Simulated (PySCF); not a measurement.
The cost of calculations on WH2OF6

WH2OF6 has 10 atoms, and is taken here as neutral and with spin multiplicity 1. A run at the CCSD(T)/def2-SVP level (140 basis functions) took 7.1 min in PySCF, on 2 threads of an AMD EPYC 9R45 (Zen 5). Every run below took under ten minutes.

Neighbour distances include: W–F 1.83 to 2.22 Å, W–O 2.03 Å, W–H 2.29 Å, F–H 1.06 Å. The geometry comes from a search for a transition state. Single points, computed with PySCF 2.14.0. Settings: density fitting; core potential. Hardware for each run: 2 threads of an AMD EPYC 9R45 (Zen 5).

Method     Basis                       Energy (hartree)  Correlation energy (hartree)  HOMO–LUMO gap (eV)  Dipole (D)  Wall time  Notes
PBE-D4     def2-TZVPP (301 functions)  −742.60137        –                             4.24                2.73        26 s
SVWN5      def2-TZVPP (301 functions)  −738.80678        –                             4.24                2.81        20 s
r²SCAN-D4  def2-TZVPP (301 functions)  −742.95902        –                             4.65                2.81        36 s
B3LYP-D4   def2-TZVPP (301 functions)  −743.20165        –                             6.19                2.86        15 s
PBE0-D4    def2-TZVPP (301 functions)  −742.50882        –                             6.73                2.87        15 s
ωB97M-V    def2-TZVPP (301 functions)  −742.90683        –                             11.41               2.85        91 s
B2PLYP     def2-TZVPP (301 functions)  −742.69011        –                             –                   –           17 s       7 frozen orbitals
MP2        def2-TZVPP (301 functions)  −741.84357        −2.28912                      –                   –           7.5 s      7 frozen orbitals
CCSD(T)    def2-SVP (140 functions)    −740.39115        −1.74313                      –                   –           7.1 min    7 frozen orbitals

With matching settings and hardware, ωB97M-V/def2-TZVPP took about 3.5 times as long as PBE-D4/def2-TZVPP, B2PLYP/def2-TZVPP about 0.67 times and MP2/def2-TZVPP about 0.29 times. A ratio under one can come from fewer iterations or a quieter host. No ratio to PBE-D4/def2-TZVPP is drawn for CCSD(T)/def2-SVP, since the runs differ in settings.

The CCSD(T)/def2-SVP run was launched with:
    python input.py

Times are wall-clock times, each measured once on a shared host, where other jobs can slow it. Results belong to these settings; their convergence is not shown here.
